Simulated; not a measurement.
# What HF and r²SCAN cost for C2H4SnZn

C2H4SnZn has 8 atoms, and is taken here as neutral and with spin multiplicity 1. A run at the r²SCAN-D4/def2-SVP level (105 basis functions) took 2.5 s, on 2 threads of an Arm Neoverse V1. Every run below took under ten seconds.

Neighbour distances include: Sn–C 2.19 Å, Zn–C 2.37 Å, C–C 1.36 Å, Sn–H 1.81 Å. Single points, run with an electronic-structure code. Hardware for each run: 2 threads of an Arm Neoverse V1.

| Method | Basis | Energy (hartree) | Wall time | Notes |
| --- | --- | --- | --- | --- |
| r²SCAN-D4 | def2-SVP (105 functions) | −2071.92135 | 2.5 s | no search from other starts; core potential |
| HF | STO-3G (59 functions) | −7797.50290 | 6.9 s |  |

No cost ratio is given, since the runs differ in settings.

The r²SCAN-D4/def2-SVP run was launched with `dft run input.yaml --threads 2 --pin off --max-ram 4350MiB --events-out events.jsonl --progress --plain --runs-dir runs`.

Each time is the wall time of a single run on a host shared with other jobs, which makes it rough. The program was a development build of December 2026, and later builds may differ in speed. Unless noted, its times include a search for a lower state from other starts. The results hold for the settings shown, and need not be converged.
